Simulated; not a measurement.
# Timings for BGeClF: HF and r²SCAN

BGeClF (SMILES F[B]=[Ge][Cl]) has 4 atoms, and is taken here as neutral and with spin multiplicity 2. A run at the r²SCAN-D4/def2-SVP level (78 basis functions) took 3.9 s, on 1 thread of an AMD EPYC 7B13 (Zen 3). Every run below took under ten seconds.

Neighbour distances: Ge–Cl 2.15 Å, B–Ge 1.95 Å, B–F 1.29 Å. Single points, computed with an electronic-structure code. Settings: unrestricted. Each run used 1 thread of an AMD EPYC 7B13 (Zen 3).
- r²SCAN-D4 (def2-SVP, 78 functions; no search from other starts): 3.9 s; energy −2661.31305 hartree
- HF (STO-3G, 37 functions): 2.4 s; energy −2628.74623 hartree

No ratio is drawn from the two times, since the runs differ in settings. ⟨S²⟩ of the unrestricted determinant reaches 1.31, against 0.75 for a pure spin state.

The r²SCAN-D4/def2-SVP run was launched with `dft run input.yaml --threads 1 --pin off --max-ram 2610MiB --events-out events.jsonl --progress --plain --runs-dir runs`.

Each time is the wall time of a single run on a shared host, where other jobs can slow it. The program was a development build of December 2026, and later builds may differ in speed. Unless noted, its times include a search for a lower state from other starts. The results hold for the settings shown, and need not be converged.
